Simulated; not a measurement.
# The cost of calculations on InGa15As16

The system is a supercell of composition InGa15As16 with a charge of −1 per cell. A run at the HSE06 level (32 atoms, 1×1×1 shifted k mesh) finished in 89 s, on one NVIDIA H100 GPU and 2 threads of an AMD EPYC 7R13 (Zen 3), building on an earlier run. Every run below took under five minutes.

Cell: 32 atoms, edges of 9.812 Å, angles of 109.5°, 22.72 Å³ per atom. Single points with forces, run with an electronic-structure code. Settings: a 1×1×1 shifted k mesh; spin-polarised; total moment held. Hardware for each run: one NVIDIA H100 GPU and 2 threads of an AMD EPYC 7R13 (Zen 3).
- LDA (plane waves to 420 eV with PAW (an earlier set)): 22 s; gap 0.03 eV, largest force 0.067 eV/Å, net moment 1.00 μB
- PBE (plane waves to 550 eV with PAW (an earlier set)): 16 s; gap 0.05 eV, largest force 0.017 eV/Å, net moment 1.00 μB
- r²SCAN (plane waves to 500 eV with PAW (an earlier set)): 18 s; gap 0.10 eV, largest force 0.029 eV/Å, net moment 1.00 μB
- HSE06 (plane waves to 420 eV with PAW (an earlier set); started from an earlier run; also populations, field gradients and analysis of states): 89 s; largest force 0.069 eV/Å

No ratio to PBE is drawn for r²SCAN or HSE06, since the runs differ in settings. At one k point in this cell, the results of HSE06 may be off.

Times are wall-clock times, each measured once on a host shared with other jobs, which makes it rough. Other jobs may have used the GPU too. The times of the program are those of a development build of December 2026. With spin, its times can include a search for a lower state. Gaps lie between the cell's highest filled and lowest empty level on the k mesh. The 1×1×1 mesh is coarse, and a denser one would cost more. The results hold for the settings shown, and need not be converged.
